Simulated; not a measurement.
# C2H7NOSi: results and run times by method

C2H7NOSi (SMILES NCC1O[SiH2]1) has 12 atoms, and is taken here as neutral and with spin multiplicity 1. A run at the CCSD(T)/def2-TZVPP level (264 basis functions) needed 46 s, on 4 threads of an AMD EPYC 9R45 (Zen 5). Every run below took under a minute.

Neighbour distances include: Si–O 1.66 Å, Si–C 1.81 Å, C–O 1.48 Å, C–N 1.45 Å. Single points, computed with an electronic-structure code. Each one ran with 4 threads of an AMD EPYC 9R45 (Zen 5).

| Method | Basis | Energy (hartree) | Correlation energy (hartree) | HOMO–LUMO gap (eV) | Dipole (D) | Wall time | Notes |
| --- | --- | --- | --- | --- | --- | --- | --- |
| LDA | def2-TZVPP (264 functions) | −497.07088 | – | 3.92 | – | 0.60 s |  |
| revPBE-D4 | def2-TZVPP (264 functions) | −499.86547 | – | 4.04 | – | 0.90 s |  |
| B97M-V | def2-TZVPP (264 functions) | −499.85875 | – | 4.58 | – | 3.2 s |  |
| r²SCAN-D4 | def2-TZVPP (264 functions) | −499.82291 | – | 4.56 | 1.83 | 1.9 s | also forces |
| HSE06-D4 | def2-TZVPP (264 functions) | −499.58907 | – | 5.43 | – | 1.3 s |  |
| LC-ωPBE | def2-TZVPP (264 functions) | −499.74450 | – | 11.10 | – | 1.1 s |  |
| PBE0-D4 | def2-TZVPP (264 functions) | −499.60712 | – | 6.21 | – | 1.2 s |  |
| B2PLYP | def2-TZVPP (264 functions) | −499.67563 | – | – | – | 2.0 s | 9 frozen orbitals |
| MP2 | def2-QZVPP (508 functions) | −499.11577 | −0.97625 | – | – | 8.0 s | 9 frozen orbitals |
| RPA@PBE | def2-TZVPP (264 functions) | −499.54716 | −1.48909 | – | – | 2.2 s | 9 frozen orbitals |
| CCSD(T) | def2-TZVPP (264 functions) | −499.10809 | −0.98799 | – | – | 46 s | 9 frozen orbitals |

At the same numerical settings on the same kind of machine, B2PLYP/def2-TZVPP took about 0.64 times as long as B97M-V/def2-TZVPP, RPA@PBE/def2-TZVPP about 0.70 times and CCSD(T)/def2-TZVPP about 14 times. A ratio under one can come from fewer iterations or a quieter host. No ratio to B97M-V/def2-TZVPP is drawn for MP2/def2-QZVPP, since the runs differ in settings.

The CCSD(T)/def2-TZVPP run was launched with `dft run in.yaml --threads 4 --pin off --events-out ev --progress --plain --max-ram 10444MiB`.

Times are wall-clock times, each measured once on a shared host, where other jobs can slow it. The program was a development build of December 2026, and later builds may differ in speed. Unless noted, its times include a search for a lower state from other starts. Results belong to these settings; their convergence is not shown here.
